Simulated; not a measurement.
# What PBE and r²SCAN cost for Bi2Te2O

The system is a crystal of composition Bi2Te2O. A run at the r²SCAN level (5 atoms, 12×12×12 k mesh) needed 61 s, on 1 thread of an Intel Xeon 6975P-C (Granite Rapids). Every run below took under five minutes.

Cell: 5 atoms, space group I4/mmm, edges of 8.885 Å, angles of 151.1°, 151.1° and 41.4°, 32.78 Å³ per atom. Single points with forces and stress, computed with an electronic-structure code. Settings: a 12×12×12 k mesh; no spin polarisation. Each run used 1 thread of an Intel Xeon 6975P-C (Granite Rapids).
- PBE (plane waves to 420 eV with PAW; also bands on a path, DOS, Bader charges, populations and fields on a grid): 2.8 min; gap 0.37 eV, pressure 0.0 GPa, largest force 0.008 eV/Å
- r²SCAN (plane waves to 500 eV with PAW): 61 s; gap 0.50 eV, pressure −1.3 GPa, largest force 0.359 eV/Å

No cost ratio is given, since the runs differ in settings.

The r²SCAN run was launched with `dft run input.yaml --threads 1 --pin off --max-ram 2560MiB --backend cpu --events-out ev --progress --plain --runs-dir out`.

Times are wall-clock times, each measured once on a shared host, where other jobs can slow it. The times of the program are those of a development build of December 2026. Gaps are read on the k mesh, which can miss the band edges. Results belong to these settings; their convergence is not shown here.
